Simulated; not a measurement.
# The cost of calculations on Si30C

The system is a supercell of composition Si30C with a charge of +2 per cell. A run at the HSE06 level (31 atoms, 1×1×1 shifted k mesh) took 17 s, on 8 threads of an Intel Xeon Platinum 8488C (Sapphire Rapids), building on an earlier run. Every run below took under a minute.

Cell: 31 atoms, edges of 9.474 Å, angles of 109.5°, 21.12 Å³ per atom. Single points with forces, run with an electronic-structure code. Settings: a 1×1×1 shifted k mesh; no spin polarisation. Each one ran with 8 threads of an Intel Xeon Platinum 8488C (Sapphire Rapids).

| Method | Basis | Gap (eV) | Largest force (eV/Å) | Wall time | Notes |
| --- | --- | --- | --- | --- | --- |
| PBE | PAW (an earlier set), 550 eV | 0.66 | 0.007 | 2.5 s |  |
| r²SCAN | PAW (an earlier set), 500 eV | 0.75 | 0.080 | 3.1 s |  |
| HSE06 | PAW (an earlier set), 420 eV | – | 0.130 | 17 s | started from an earlier run; also populations and analysis of states |

No ratio to PBE is drawn for r²SCAN or HSE06, since the runs differ in settings. At one k point in this cell, the results of HSE06 may be off.

The HSE06 run was launched with `dft run input.yaml --threads 8 --pin off --max-ram 18841MiB --backend cpu --events-out ev --progress --plain --runs-dir out`.

Times are wall-clock times, each measured once on a host shared with other jobs, which makes it rough. The program was a development build of December 2026, and later builds may differ in speed. Gaps lie between the cell's highest filled and lowest empty level on the k mesh. The 1×1×1 mesh is coarse, and a denser one would cost more. Results belong to these settings; their convergence is not shown here.
